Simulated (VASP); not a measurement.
# The cost of calculations on Cs3InO2

The system is a crystal of composition Cs3InO2. A run at the r²SCAN level (6 atoms, 6×6×6 k mesh) finished in 24 min in VASP, with 1 MPI rank on an AMD EPYC (Zen 5).

Cell: 6 atoms, space group P4mm, edges of 5.577, 5.577 and 6.888 Å, angles of 90°, 35.71 Å³ per atom. Single points with forces and stress, computed with VASP 6.6.1. Settings: a 6×6×6 k mesh; no spin polarisation. Each one ran with 1 MPI rank on an AMD EPYC (Zen 5).

| Method | Basis | Gap (eV) | Pressure (GPa) | Largest force (eV/Å) | Wall time |
| --- | --- | --- | --- | --- | --- |
| PBE | PAW (Cs_sv, In_d, O), 600 eV | 0.28 | 0.1 | 0.100 | 5.5 min |
| r²SCAN | PAW (Cs_sv, In_d, O), 660 eV | 0.36 | −0.8 | 0.303 | 24 min |

No ratio is drawn from the two times, since the runs differ in settings. The time of r²SCAN includes a first step with PBE, which took 6.2 min.

Each step of the r²SCAN run was launched with `mpirun -np 1 vasp_std > vasp.out`.

Times are wall-clock times, each measured once on a shared host, where other jobs can slow it. Gaps are read on the k mesh, which can miss the band edges. The results hold for the settings shown, and need not be converged.
